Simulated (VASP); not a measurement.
# How long does r²SCAN take for Pb3?

The system is a supercell of composition Pb3. A run at the r²SCAN level (3 atoms, 4×4×4 k mesh) took 2.1 min in VASP, with 1 MPI rank on an AMD EPYC (Zen 5).

Cell: 3 atoms, edges of 4.790, 4.876 and 4.792 Å, angles of 90.2°, 91° and 89.1°, 37.30 Å³ per atom. Single point with forces and stress, computed with VASP 6.6.1. Settings: plane waves to 520 eV with PAW (Pb_d); a 4×4×4 shifted k mesh; no spin polarisation. PBE took 45 s with 1 MPI rank on an Intel Xeon 6975P-C (Granite Rapids). Result: no gap, pressure 0.4 GPa, largest force 0.686 eV/Å.

The forces show that the atoms are well away from equilibrium.

Another structure of this composition: 3 atoms, edges of 4.642, 4.720 and 4.740 Å, angles of 91.3°, 90.6° and 89.5°, 34.60 Å³ per atom. Single point with forces, stress and fields on a grid, computed with VASP 6.6.1. Settings: plane waves to 440 eV with PAW (Pb_d); a 4×4×4 k mesh; no spin polarisation. r²SCAN took 2.1 min with 1 MPI rank on an AMD EPYC (Zen 5). Result: no gap, pressure 0.7 GPa, largest force 0.547 eV/Å.

The forces show that the atoms are well away from equilibrium. The time of r²SCAN includes a first step with PBE, which took 27 s.

Each step of the r²SCAN run was launched with `mpirun -np 1 vasp_std > vasp.out`.

Each time is the wall time of a single run on a host shared with other jobs, which makes it rough. Results belong to these settings; their convergence is not shown here.
